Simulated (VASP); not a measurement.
# CeCl2: results and run times by method

The system is a periodic cell of composition CeCl2. A run at the r²SCAN level (3 atoms, 5×5×3 shifted k mesh) needed 9.4 min in VASP, with 1 MPI rank on an AMD EPYC 7R13 (Zen 3).

Cell: 3 atoms, edges of 3.973, 3.973 and 7.250 Å, angles of 89.5°, 90.5° and 120.8°, 32.76 Å³ per atom. Single point with forces, stress and populations, computed with VASP 6.6.1. Settings: plane waves to 500 eV with PAW (Ce, Cl); an 8×8×6 k mesh; spin-polarised. PBE+U (U = 5 eV on Ce) took 84 min with 1 MPI rank on an Intel Xeon Platinum 8559C (Emerald Rapids). Result: no gap, pressure 0.0 GPa, largest force 0.058 eV/Å, net moment 1.20 μB.

Another cell: 3 atoms, space group P-3m1, edges of 4.036, 4.036 and 6.271 Å, angles of 90°, 90° and 60°, 29.49 Å³ per atom. Single point with forces and stress, run with VASP 6.6.1. Settings: plane waves to 800 eV with PAW (Ce, Cl); a 5×5×3 shifted k mesh; no spin polarisation. r²SCAN took 9.4 min with 1 MPI rank on an AMD EPYC 7R13 (Zen 3). Result: gap 0.03 eV, pressure 1.3 GPa, largest force 0.552 eV/Å.

The forces show that the atoms are well away from equilibrium. The time of r²SCAN includes a first step with PBE, which took 2.2 min. A busy host probably lengthened the run of r²SCAN.

Each step of the r²SCAN run was launched with `mpirun -np 1 vasp_std > vasp.out`.

Times are wall-clock times, each measured once on a host shared with other jobs, which makes it rough. Gaps are read on the k mesh, which can miss the band edges. Some runs may not have reached the lowest state. Results belong to these settings; their convergence is not shown here.
